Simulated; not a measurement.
# Timings for Nb3Te4: PBE, MP2 and more

Nb3Te4 has 7 atoms, and is taken here with a charge of +1 and with spin multiplicity 5, which need not be its ground state. A run at the MP2/def2-TZVP level (320 basis functions) needed 3.0 min, on 6 threads of an Intel Xeon at 2.5 GHz, building on an earlier run.

Neighbour distances: Nb–Te 2.69 to 2.80 Å, Nb–Nb 2.67 to 2.89 Å. Single points, computed with an electronic-structure code. Settings: unrestricted; no search from other starts. Each run used 6 threads of an Intel Xeon at 2.5 GHz.

| Method | Basis | Energy (hartree) | Correlation energy (hartree) | Wall time | Notes |
| --- | --- | --- | --- | --- | --- |
| PBE-D4 | def2-TZVP (320 functions) | −1243.18660 | – | 29 s | core potential; started from an earlier run |
| r²SCAN-D4 | def2-TZVP (320 functions) | −1243.62431 | – | 85 s | core potential; started from an earlier run |
| HF | STO-3G (189 functions) | −37336.94145 | – | 89 s |  |
| HSE06-D4 | def2-TZVP (320 functions) | −1243.10842 | – | 69 s | core potential; started from an earlier run |
| PBE0-D4 | def2-TZVP (320 functions) | −1243.11442 | – | 2.2 min | core potential; started from an earlier run |
| B2PLYP | def2-TZVP (320 functions) | −1242.09170 | – | 2.6 min | 16 frozen orbitals; core potential; started from an earlier run |
| MP2 | def2-TZVP (320 functions) | −1240.12500 | −2.98293 | 3.0 min | 16 frozen orbitals; core potential; started from an earlier run |

No ratio to PBE-D4/def2-TZVP is drawn for the higher levels, because of a start from an earlier run. ⟨S²⟩ of the unrestricted determinant reaches 6.78, against 6.00 for a pure spin state.

The MP2/def2-TZVP run was launched with `dft run in.yaml --threads 6 --pin off --events-out ev --progress --plain --max-ram 7833MiB`.

Times are wall-clock times, each measured once on a host shared with other jobs, which makes it rough. The times of the program are those of a development build of December 2026. Results belong to these settings; their convergence is not shown here.
